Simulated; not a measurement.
# How long does CCSD(T) take for C5H7N3?

C5H7N3 (SMILES C=Cn1cc(N)cn1) has 15 atoms, and is taken here as neutral and with spin multiplicity 1. A run at the CCSD(T)/def2-SVP level (147 basis functions) needed 3.1 min, on 2 threads of an AMD EPYC (Zen 3).

Neighbour distances include: N–N 1.33 Å, C–N 1.32 to 1.39 Å, C–C 1.34 to 1.42 Å, N–H 1.01 Å. Single points, run with an electronic-structure code. Each one ran with 2 threads of an AMD EPYC (Zen 3).

| Method | Basis | Energy (hartree) | Correlation energy (hartree) | Wall time | Notes |
| --- | --- | --- | --- | --- | --- |
| MP2 | def2-TZVPP (346 functions) | −358.24546 | −1.41105 | 61 s | 8 frozen orbitals |
| CCSD(T) | def2-SVP (147 functions) | −357.67935 | −1.24614 | 3.1 min | 8 frozen orbitals |

No ratio is drawn from the two times, since the runs differ in settings.

Another geometry was used too. Neighbour distances include: N–N 1.33 Å, C–N 1.31 to 1.39 Å, C–C 1.33 to 1.41 Å, N–H 1.01 Å. Single point, computed with an electronic-structure code. Settings: def2-SVP (147 functions); no search from other starts. r²SCAN-D4 took 12 s on 2 threads of an AMD EPYC (Zen 3). Result: energy −358.48508 hartree, HOMO–LUMO gap 3.70 eV.

The CCSD(T)/def2-SVP run was launched with `dft run input.yaml --threads 2 --pin off --max-ram 5220MiB --events-out events.jsonl --progress --plain --runs-dir runs`.

Times are wall-clock times, each measured once on a host shared with other jobs, which makes it rough. The times of the program are those of a development build of December 2026. Unless noted, its times include a search for a lower state from other starts. The results hold for the settings shown, and need not be converged.
